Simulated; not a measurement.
C3H4FNO at 3 levels of theory: results, times and hardware

C3H4FNO (SMILES C=C(F)NC=O) has 10 atoms, and is taken here as neutral and with spin multiplicity 1. A run at the CCSD(T)/def2-SVP level (104 basis functions) took 12 s, on 2 threads of an Arm Neoverse V1. Every run below took under a minute.

Neighbour distances include: C–F 1.35 Å, C–O 1.22 Å, C–N 1.38 to 1.40 Å, C–C 1.34 Å. Single points, run with an electronic-structure code. Each one ran with 2 threads of an Arm Neoverse V1.

Method   Basis                       Energy (hartree)  Correlation energy (hartree)  Wall time  Notes
MP2      def2-TZVPP (242 functions)  −345.96133        −1.15781                      5.7 s      6 frozen orbitals
CCSD(T)  def2-SVP (104 functions)    −345.37852        −0.98378                      12 s       6 frozen orbitals

No cost ratio is given, since the runs differ in settings.

Another geometry was used too. Neighbour distances include: C–F 1.33 Å, C–O 1.19 Å, C–N 1.37 to 1.39 Å, C–C 1.32 Å. Single point, run with an electronic-structure code. Settings: def2-SVP (104 functions); no search from other starts. r²SCAN-D4 took 1.6 s on 2 threads of an Arm Neoverse V1. Result: energy −346.08316 hartree.

The CCSD(T)/def2-SVP run was launched with:
    dft run input.yaml --threads 2 --pin off --max-ram 4350MiB --events-out events.jsonl --progress --plain --runs-dir runs

Each time is the wall time of a single run on a host shared with other jobs, which makes it rough. The times of the program are those of a development build of December 2026. Unless noted, its times include a search for a lower state from other starts. The results hold for the settings shown, and need not be converged.
